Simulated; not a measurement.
# What MP2 and CCSD(T) cost for GaB2SiH4Cl

GaB2SiH4Cl has 9 atoms, and is taken here as neutral and with spin multiplicity 1. A run at the CCSD(T)/def2-SVP level (116 basis functions) took 12 s, on 2 threads of an Intel Xeon Platinum 8259CL (Cascade Lake). Every run below took under a minute.

Neighbour distances include: Ga–Cl 2.15 Å, Ga–Si 2.37 Å, Ga–B 2.22 Å, B–Si 2.00 Å. Single points, run with an electronic-structure code. Hardware for each run: 2 threads of an Intel Xeon Platinum 8259CL (Cascade Lake).
- MP2 (def2-TZVPP, 250 functions; 21 frozen orbitals): 11 s; energy −2724.12652 hartree, correlation energy −0.74437 hartree
- CCSD(T) (def2-SVP, 116 functions; 21 frozen orbitals): 12 s; energy −2723.50728 hartree, correlation energy −0.68500 hartree

No cost ratio is given, since the runs differ in settings.

The CCSD(T)/def2-SVP run was launched with `dft run input.yaml --threads 2 --pin off --max-ram 4350MiB --events-out events.jsonl --progress --plain --runs-dir runs`.

Each time is the wall time of a single run on a host shared with other jobs, which makes it rough. The program was a development build of December 2026, and later builds may differ in speed. Unless noted, its times include a search for a lower state from other starts. The results hold for the settings shown, and need not be converged.
